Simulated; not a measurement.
# What HF and r²SCAN cost for KSiH3O

KSiH3O (SMILES [SiH2]=[O+][KH-]) has 6 atoms, and is taken here as neutral and with spin multiplicity 1. A run at the r²SCAN-D4/def2-SVP level (71 basis functions) needed 2.1 s, on 2 threads of an Arm Neoverse V1.

Neighbour distances: K–O 2.43 Å, Si–O 1.51 Å, K–H 1.81 Å, Si–H 1.45 Å. Single points, run with an electronic-structure code. Each run used 2 threads of an Arm Neoverse V1.
- r²SCAN-D4 (def2-SVP, 71 functions; no search from other starts): 2.1 s; energy −966.02783 hartree
- HF (STO-3G, 30 functions): 0.12 s; energy −954.10429 hartree

No cost ratio is given, since the runs differ in settings.

The r²SCAN-D4/def2-SVP run was launched with `dft run input.yaml --threads 2 --pin off --max-ram 4350MiB --events-out events.jsonl --progress --plain --runs-dir runs`.

Each time is the wall time of a single run on a shared host, where other jobs can slow it. The times of the program are those of a development build of December 2026. Unless noted, its times include a search for a lower state from other starts. Results belong to these settings; their convergence is not shown here.
